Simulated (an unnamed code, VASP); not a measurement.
# TiPbO3 at 2 levels of theory: results, times and hardware

The system is a slab of composition TiPbO3. A run at the r²SCAN+U level (5 atoms, 4×4×1 shifted k mesh) took 57 min in VASP, with 1 MPI rank on an Intel Xeon.

Cell: 5 atoms, edges of 5.589, 5.304 and 18.335 Å, angles of 90°, 90° and 117.7°. Single point with forces, stress and populations, computed with VASP 6.6.1. Settings: plane waves to 580 eV with PAW (O, Pb_d, Ti_sv); a 4×4×1 shifted k mesh; spin-polarised. r²SCAN+U (U = 5.45 eV on Ti) took 57 min with 1 MPI rank on an Intel Xeon. Result: gap 0.26 eV, largest force 7.991 eV/Å.

The forces show that the atoms are well away from equilibrium. The time of r²SCAN+U includes a first step with PBE, which took 18 min.

Another structure of this composition: 5 atoms, edges of 3.839, 3.839 and 18.039 Å, angles of 90°. Single point with forces and stress, computed with the unnamed code. Settings: plane waves to 420 eV with PAW; a 7×7×1 k mesh; no spin polarisation; PBE. Result: no gap, largest force 3.700 eV/Å.

The forces show that the atoms are well away from equilibrium.

Each step of the r²SCAN+U run was launched with `mpirun -np 1 vasp_std > vasp.out`.

Each time is the wall time of a single run on a host shared with other jobs, which makes it rough. The unnamed code was a development build of December 2026. Gaps lie between the cell's highest filled and lowest empty level on the k mesh. Results belong to these settings; their convergence is not shown here.
